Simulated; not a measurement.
# What HF and r²SCAN cost for C3H3Mg

C3H3Mg has 7 atoms, and is taken here with a charge of −1 and with spin multiplicity 1. A run at the r²SCAN-D4/def2-SVPD level (105 basis functions) needed 3.3 s, on 2 threads of an Intel Xeon at 2.5 GHz (Skylake/Cascade Lake). Every run below took under ten seconds.

Neighbour distances: Mg–C 2.07 Å, C–C 1.23 to 1.38 Å, C–H 1.06 to 1.11 Å. No bond of normal length joins C3H2Mg and H, which come within 2.26 Å. Single points, run with an electronic-structure code. Hardware for each run: 2 threads of an Intel Xeon at 2.5 GHz (Skylake/Cascade Lake).

| Method | Basis | Energy (hartree) | HOMO–LUMO gap (eV) | Wall time | Notes |
| --- | --- | --- | --- | --- | --- |
| r²SCAN-D4 | def2-SVPD (105 functions) | −315.80741 | 0.85 | 3.3 s | no search from other starts |
| HF | STO-3G (27 functions) | −310.58024 | – | 0.31 s |  |

No ratio is drawn from the two times, since the runs differ in settings. The highest filled level lies above zero in at least one run, where the extra charge is then held only by the finite basis.

The r²SCAN-D4/def2-SVPD run was launched with `dft run input.yaml --threads 2 --pin off --max-ram 4350MiB --events-out events.jsonl --progress --plain --runs-dir runs`.

Each time is the wall time of a single run on a shared host, where other jobs can slow it. The program was a development build of December 2026, and later builds may differ in speed. Unless noted, its times include a search for a lower state from other starts. Results belong to these settings; their convergence is not shown here.
